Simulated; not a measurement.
C2H6Cl2O2Si at 3 levels of theory: results, times and hardware

C2H6Cl2O2Si has 13 atoms, and is taken here with a charge of −1 and with spin multiplicity 2. A run at the PBE0-D4/def2-TZVPD level (343 basis functions) needed 99 s, on 4 threads of an Intel Xeon at 2.5 GHz.

Neighbour distances: Si–Cl 2.06 Å, Si–O 1.63 Å, C–O 1.42 Å, C–H 1.10 Å. Single points, run with an electronic-structure code. Settings: def2-TZVPD (343 functions); unrestricted; no search from other starts. Hardware for each run: 4 threads of an Intel Xeon at 2.5 GHz.

Method      Energy (hartree)  Wall time  Notes
PBE-D4      −1439.68793       24 s       started from an earlier run
PBE0-D4     −1439.79421       99 s
r²SCAN0-D4  −1440.21899       2.1 min    started from an earlier run

No ratio to PBE-D4 is drawn for PBE0-D4 or r²SCAN0-D4, because of different settings or a start from an earlier run. The highest filled level lies above zero in at least one run, where the extra charge is then held only by the finite basis.

The PBE0-D4 run was launched with:
    dft run in.yaml --threads 4 --pin off --events-out ev --progress --plain --max-ram 4787MiB

Times are wall-clock times, each measured once on a host shared with other jobs, which makes it rough. The times of the program are those of a development build of December 2026. Results belong to these settings; their convergence is not shown here.
